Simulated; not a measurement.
# How long does CCSDTQ take for NbB?

NbB has 2 atoms, and is taken here as neutral and with spin multiplicity 5, which need not be its ground state. A run at the CCSDTQ/def2-SVP level (45 basis functions) needed 3.1 min, on one NVIDIA H100 GPU and 2 threads of an AMD EPYC 7R13 (Zen 3). Every run below took under five minutes.

Neighbour distances: Nb–B 1.98 Å. Single points, run with an electronic-structure code. Settings: def2-SVP (45 functions); core potential.

| Method | Energy (hartree) | Correlation energy (hartree) | Dipole (D) | Wall time | Hardware | Notes |
| --- | --- | --- | --- | --- | --- | --- |
| PBE | −81.52936 | – | – | 9.0 s | 1 thread, AMD EPYC 7R13 (Zen 3) | unrestricted |
| r²SCAN | −81.56217 | – | 3.16 | 16 s | 1 thread, AMD EPYC 7R13 (Zen 3) | unrestricted; also forces |
| HF | −80.83662 | – | – | 3.1 s | 1 thread, AMD EPYC 7R13 (Zen 3) | unrestricted |
| B3LYP | −81.56663 | – | – | 5.5 s | 1 thread, AMD EPYC 7R13 (Zen 3) | unrestricted |
| PBE0 | −81.49902 | – | 3.17 | 4.9 s | 1 thread, AMD EPYC 7R13 (Zen 3) | unrestricted; also forces |
| ωB97M-V | −81.43013 | – | 3.26 | 17 s | 1 thread, AMD EPYC 7R13 (Zen 3) | unrestricted; also forces |
| PBE-QIDH | −81.30908 | – | – | 9.5 s | 1 thread, AMD EPYC 7R13 (Zen 3) | 5 frozen orbitals; unrestricted |
| RPA@PBE | −81.10231 | −0.29942 | – | 11 s | 1 thread, AMD EPYC 7R13 (Zen 3) | 5 frozen orbitals; unrestricted |
| CCSDT(Q) | −81.00775 | −0.19618 | – | 56 s | 1 thread, AMD EPYC 7R13 (Zen 3) | 5 frozen orbitals; restricted open-shell |
| CCSDTQ | −81.00793 | −0.19637 | – | 3.1 min | 1 × NVIDIA H100 + 2 threads, AMD EPYC 7R13 (Zen 3) | 5 frozen orbitals; restricted open-shell |

No ratio to PBE is drawn for the higher levels, because of different hardware or settings or searches for a lower state. ⟨S²⟩ of the unrestricted determinant reaches 6.59, against 6.00 for a pure spin state. The T1 diagnostic reaches 0.060, so coupled cluster is less dependable here than usual.

The CCSDTQ run was launched with `dft run in.yaml --threads 2 --pin off --events-out ev --progress --plain --max-ram 24576MiB --backend cuda --devices 0, --max-vram 18GiB`.

Times are wall-clock times, each measured once on a shared host, where other jobs can slow it. Other jobs may have used the GPU too. The times of the program are those of a development build of December 2026. Unless noted, its times include a search for a lower state from other starts. The results hold for the settings shown, and need not be converged.
